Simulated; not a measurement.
What PBE and CCSD(T) cost for C2H11AlSi

C2H11AlSi has 15 atoms, and is taken here as neutral and with spin multiplicity 1. A run at the CCSD(T)/def2-TZVPP level (300 basis functions) took 2.0 min, on 8 threads of an Arm Neoverse V1. Every run below took under five minutes.

Neighbour distances include: Al–C 1.97 Å, C–C 1.53 Å, Si–H 1.48 to 1.52 Å, Al–H 1.59 to 1.60 Å. No bond of normal length joins C2H7Al and SiH4, which come within 1.99 Å. The geometry need not be a minimum. Single points, computed with an electronic-structure code. Each run used 8 threads of an Arm Neoverse V1.

Method     Basis                       Energy (hartree)  Correlation energy (hartree)  HOMO–LUMO gap (eV)  Wall time  Notes
BLYP-D4    def2-TZVPP (300 functions)  −614.71521        –                             –                   1.7 s
PBE-D4     def2-TZVPP (300 functions)  −614.34548        –                             –                   1.6 s
B97M-V     def2-TZVPP (300 functions)  −614.63814        –                             –                   7.0 s
r²SCAN-D4  def2-TZVPP (300 functions)  −614.65155        –                             –                   3.2 s
HF         STO-3G (39 functions)       −605.79795        –                             –                   0.10 s
B3LYP-D4   def2-TZVPP (300 functions)  −614.83957        –                             –                   2.0 s
PBE0-D4    def2-TZVPP (300 functions)  −614.42198        –                             6.74                2.4 s
ωB97M-V    def2-TZVPP (300 functions)  −614.64668        –                             –                   6.5 s
PBE-QIDH   def2-TZVPP (300 functions)  −614.23208        –                             –                   4.0 s      12 frozen orbitals
MP2        def2-QZVPP (584 functions)  −613.65894        −0.63544                      –                   18 s       12 frozen orbitals
RPA@PBE    def2-TZVPP (300 functions)  −614.07666        −1.12834                      –                   4.0 s      12 frozen orbitals
CCSD(T)    def2-TZVPP (300 functions)  −613.69375        −0.69091                      –                   2.0 min    12 frozen orbitals

On like hardware and at like settings, PBE-QIDH/def2-TZVPP took about 2.5 times as long as PBE-D4/def2-TZVPP, RPA@PBE/def2-TZVPP about 2.5 times and CCSD(T)/def2-TZVPP about 75 times. No ratio to PBE-D4/def2-TZVPP is drawn for MP2/def2-QZVPP, since the runs differ in settings.

The CCSD(T)/def2-TZVPP run was launched with:
    dft run in.yaml --threads 8 --pin off --events-out ev --progress --plain --max-ram 19148MiB

Times are wall-clock times, each measured once on a shared host, where other jobs can slow it. The times of the program are those of a development build of December 2026. Unless noted, its times include a search for a lower state from other starts. Results belong to these settings; their convergence is not shown here.
